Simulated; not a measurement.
# AgI at 3 levels of theory: results, times and hardware

The system is a crystal of composition AgI. A run at the HSE06 level (2 atoms, 4×4×4 k mesh) finished in 8.0 s, on 4 threads of an Arm Neoverse V1. Every run below took under a minute.

Cell: 2 atoms, space group Pm-3m, edges of 3.840 Å, angles of 90°, 28.31 Å³ per atom. Single points with forces and stress, computed with an electronic-structure code. Settings: no spin polarisation.
- PBE (plane waves to 420 eV with PAW; 4×4×4 mesh): 0.44 s on 4 threads of an Arm Neoverse V1; no gap, pressure 0.9 GPa
- r²SCAN (plane waves to 500 eV with PAW; 6×6×6 mesh; also bands on a path): 2.7 s on 2 threads of an Arm Neoverse V1; gap 0.59 eV, pressure 0.0 GPa
- HSE06 (plane waves to 420 eV with PAW; 4×4×4 mesh): 8.0 s on 4 threads of an Arm Neoverse V1; gap 1.00 eV, pressure 0.8 GPa

No ratio to PBE is drawn for r²SCAN or HSE06, because of different hardware or settings or a very short run. HSE06 gives a gap of 1.00 eV where PBE gives none.

Starting cell: 2 atoms, space group Pm-3m, edges of 4.244 Å, angles of 90°, 38.21 Å³ per atom. Relaxation of cell and atoms, computed with an electronic-structure code. Settings: plane waves to 500 eV with PAW; an 8×8×8 k mesh; no spin polarisation. r²SCAN took 20 s on 1 thread of a virtual AMD Turin (Zen 5). Result: relaxed volume 28.23 Å³/atom, gap 0.59 eV.

The HSE06 run was launched with `dft run input.yaml --threads 4 --pin off --max-ram 3686MiB --backend cpu --events-out ev --progress --plain --runs-dir out`.

Each time is the wall time of a single run on a shared host, where other jobs can slow it. The program was a development build of December 2026, and later builds may differ in speed. Gaps are read on the k mesh, which can miss the band edges. Results belong to these settings; their convergence is not shown here.
